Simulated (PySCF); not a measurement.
What M06-2X and M06 cost for CH4RbSe

CH4RbSe has 7 atoms, and is taken here with a charge of +1 and with spin multiplicity 1. A run at the M06/def2-TZVPP level (175 basis functions) finished in 16 s in PySCF, on 1 thread of an Intel Xeon Platinum 8259CL (Cascade Lake). Every run below took under a minute.

Neighbour distances: Rb–Se 3.50 Å, C–Se 1.95 Å, Se–H 1.47 Å, C–H 1.10 Å. Single points, computed with PySCF 2.14.0 (with in-house routines). Settings: density fitting; core potential. Hardware for each run: 1 thread of an Intel Xeon Platinum 8259CL (Cascade Lake).

Method  Basis                       Energy (hartree)  HOMO–LUMO gap (eV)  Wall time
M06     def2-TZVPP (175 functions)  −2465.88191       4.84                16 s
M06-2X  def2-TZVP (136 functions)   −2465.96102       6.97                14 s

No cost ratio is given, since the runs differ in settings.

Each time is the wall time of a single run on a shared host, where other jobs can slow it. Results belong to these settings; their convergence is not shown here.
